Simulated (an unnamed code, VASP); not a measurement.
# The cost of calculations on PdAg2O2

The system is a slab of composition PdAg2O2. A run at the r²SCAN+U level (5 atoms, 4×6×1 shifted k mesh) took 26 min in VASP, with 1 MPI rank on an AMD EPYC (Zen 5).

Starting cell: 5 atoms, edges of 3.008, 4.555 and 19.819 Å, angles of 90°. Relaxation of the atoms and part of the cell, run with the unnamed code. Settings: plane waves to 420 eV with PAW; an 11×7×1 k mesh; no spin polarisation; PBE-D3(BJ). Result: gap 0.58 eV.

Another structure of this composition: 5 atoms, edges of 5.383, 2.974 and 20.271 Å, angles of 90°, 90° and 80.1°. Single point with forces, stress and populations, computed with VASP 6.6.1. Settings: plane waves to 580 eV with PAW (Ag, O, Pd); a 4×6×1 shifted k mesh; spin-polarised. r²SCAN+U (U = 2.42 eV on Pd) took 26 min with 1 MPI rank on an AMD EPYC (Zen 5). Result: no gap, largest force 1.603 eV/Å, net moment 0.84 μB.

The forces show that the atoms are well away from equilibrium. The time of r²SCAN+U includes a first step with PBE, which took 6.6 min.

Each step of the r²SCAN+U run was launched with `mpirun -np 1 vasp_std > vasp.out`.

Each time is the wall time of a single run on a shared host, where other jobs can slow it. The unnamed code was a development build of December 2026. Gaps lie between the cell's highest filled and lowest empty level on the k mesh. Results belong to these settings; their convergence is not shown here.
